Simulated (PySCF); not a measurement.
Bi3 at 4 levels of theory: results, times and hardware

Bi3 has 3 atoms, and is taken here with a charge of +2 and with spin multiplicity 2. A run at the CAM-B3LYP level (78 basis functions) needed 9.6 s in PySCF, on 2 threads of an Intel Xeon Platinum 8375C (Ice Lake), building on an earlier run. Every run below took under a minute.

Neighbour distances: Bi–Bi 2.79 to 2.81 Å. Single points with forces, run with PySCF 2.14.0. Settings: Bi def2-SVP with ECP60 (78 functions); unrestricted; density fitting; started from an earlier run. Hardware for each run: 2 threads of an Intel Xeon Platinum 8375C (Ice Lake).

Method     Energy (hartree)  Wall time
BLYP       −643.18082        42 s
revPBE     −643.48661        5.1 s
r²SCAN     −643.53776        8.8 s
CAM-B3LYP  −643.13232        9.6 s

No ratio to BLYP is drawn for r²SCAN or CAM-B3LYP, because of a start from an earlier run. ⟨S²⟩ of the unrestricted determinant reaches 1.65, against 0.75 for a pure spin state.

The CAM-B3LYP run was launched with:
    OMP_NUM_THREADS=2 python run.py

Each time is the wall time of a single run on a shared host, where other jobs can slow it. The results hold for the settings shown, and need not be converged.
